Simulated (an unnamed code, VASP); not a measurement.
# The cost of calculations on TlAlBi2

The system is a crystal of composition TlAlBi2. A relaxation of cell and atoms at the r²SCAN level (4 atoms, 12×12×12 k mesh) needed 13 min in the unnamed code, on 1 thread of an Arm Neoverse V2.

Starting cell: 4 atoms, space group R3m, edges of 7.997 Å, angles of 33.6°, 34.81 Å³ per atom. Relaxation of cell and atoms, computed with the unnamed code. Settings: plane waves to 500 eV with PAW; a 12×12×12 k mesh; no spin polarisation. r²SCAN took 13 min on 1 thread of an Arm Neoverse V2. Result: relaxed volume 36.51 Å³/atom, no gap.

Another cell: 4 atoms, space group R3m, edges of 7.964 Å, angles of 33.5°, 34.34 Å³ per atom. Single point with forces and stress, run with VASP 6.6.1. Settings: plane waves to 500 eV with PAW (Al, Bi_d, Tl_d); a 6×6×6 k mesh; no spin polarisation; PBEsol with 1 MPI rank on an AMD EPYC 7R13 (Zen 3). Result: no gap, pressure 2.0 GPa, largest force 0.359 eV/Å.

A busy host probably lengthened the run of PBEsol.

The r²SCAN run was launched with `dft run input.yaml --threads 1 --pin off --max-ram 2560MiB --backend cpu --events-out ev --progress --plain --runs-dir out`.

Times are wall-clock times, each measured once on a host shared with other jobs, which makes it rough. The times of the unnamed code are those of a development build of December 2026. Results belong to these settings; their convergence is not shown here.
